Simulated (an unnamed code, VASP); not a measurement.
# Si3N4 at 5 levels of theory: results, times and hardware

The system is a crystal of composition Si3N4. A run at the HSE06 level (14 atoms, 4×4×4 k mesh) took 43 s in the unnamed code, on one NVIDIA H100 GPU and 2 threads of an AMD EPYC 7R13 (Zen 3).

Cell: 14 atoms, space group I-43d, edges of 5.580 Å, angles of 109.5°, 9.55 Å³ per atom. Single points with forces, stress and bands on a path, run with the unnamed code. Settings: no spin polarisation. Each run used one NVIDIA H100 GPU and 2 threads of an AMD EPYC 7R13 (Zen 3).

| Method | Basis | k mesh | Gap (eV) | Pressure (GPa) | Largest force (eV/Å) | Wall time | Notes |
| --- | --- | --- | --- | --- | --- | --- | --- |
| PBE | PAW, 420 eV | 6×6×6 | 4.14 | 6.0 | 0.049 | 4.3 s |  |
| r²SCAN | PAW, 500 eV | 6×6×6 | 4.75 | 0.0 | 0.001 | 3.8 s | also fields on a grid |
| HSE06 | PAW, 420 eV | 4×4×4 | 5.54 | −1.1 | 0.005 | 43 s | also fields on a grid |
| PBE0 | PAW, 420 eV | 4×4×4 | 6.30 | −1.2 | 0.004 | 45 s | also fields on a grid |

No ratio to PBE is drawn for r²SCAN, HSE06 or PBE0, since the runs differ in settings.

Starting cell: 14 atoms, space group I-43d, edges of 5.619 Å, angles of 109.5°, 9.76 Å³ per atom. Relaxations of cell and atoms, computed with VASP 6.6.1. Settings: a 6×6×6 k mesh; no spin polarisation. Each run used 1 MPI rank on an AMD EPYC (Zen 5).

| Method | Basis | Relaxed volume (Å³/atom) | Gap (eV) |
| --- | --- | --- | --- |
| PBEsol | PAW (N, Si), 600 eV | 9.61 | 3.97 |
| r²SCAN | PAW (N, Si), 660 eV | 9.55 | 4.75 |

r²SCAN includes a first relaxation with PBE.

Each step of the r²SCAN (VASP) run was launched with `mpirun -np 1 vasp_std > vasp.out`.

Times are wall-clock times, each measured once on a shared host, where other jobs can slow it. Other jobs may have used the GPU too. The times of the unnamed code are those of a development build of December 2026. Gaps are read on the k mesh, which can miss the band edges. The results hold for the settings shown, and need not be converged.
